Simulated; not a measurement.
# C5H5FN2: results and run times by method

C5H5FN2 (SMILES C=Cc1cn[nH]c1F) has 13 atoms, and is taken here as neutral and with spin multiplicity 1. A run at the CCSD(T)/def2-SVP level (137 basis functions) took 84 s, on 2 threads of an Intel Xeon at 2.5 GHz (Skylake/Cascade Lake).

Neighbour distances include: C–F 1.32 Å, N–N 1.35 Å, C–N 1.32 to 1.35 Å, C–C 1.34 to 1.46 Å. Single points, run with an electronic-structure code. Each run used 2 threads of an Intel Xeon at 2.5 GHz (Skylake/Cascade Lake).
- MP2 (def2-TZVPP, 318 functions; 8 frozen orbitals): 37 s; energy −402.11611 hartree, correlation energy −1.43584 hartree
- CCSD(T) (def2-SVP, 137 functions; 8 frozen orbitals): 84 s; energy −401.46098 hartree, correlation energy −1.24330 hartree

No ratio is drawn from the two times, since the runs differ in settings.

Another geometry was used too. Neighbour distances include: C–F 1.33 Å, N–N 1.33 Å, C–N 1.31 to 1.35 Å, C–C 1.33 to 1.45 Å. Single point, computed with an electronic-structure code. Settings: def2-SVP (137 functions); no search from other starts. r²SCAN-D4 took 6.0 s on 2 threads of an Intel Xeon at 2.5 GHz (Skylake/Cascade Lake). Result: energy −402.32145 hartree, HOMO–LUMO gap 4.51 eV.

The CCSD(T)/def2-SVP run was launched with `dft run input.yaml --threads 2 --pin off --max-ram 5220MiB --events-out events.jsonl --progress --plain --runs-dir runs`.

Each time is the wall time of a single run on a shared host, where other jobs can slow it. The times of the program are those of a development build of December 2026. Unless noted, its times include a search for a lower state from other starts. Results belong to these settings; their convergence is not shown here.
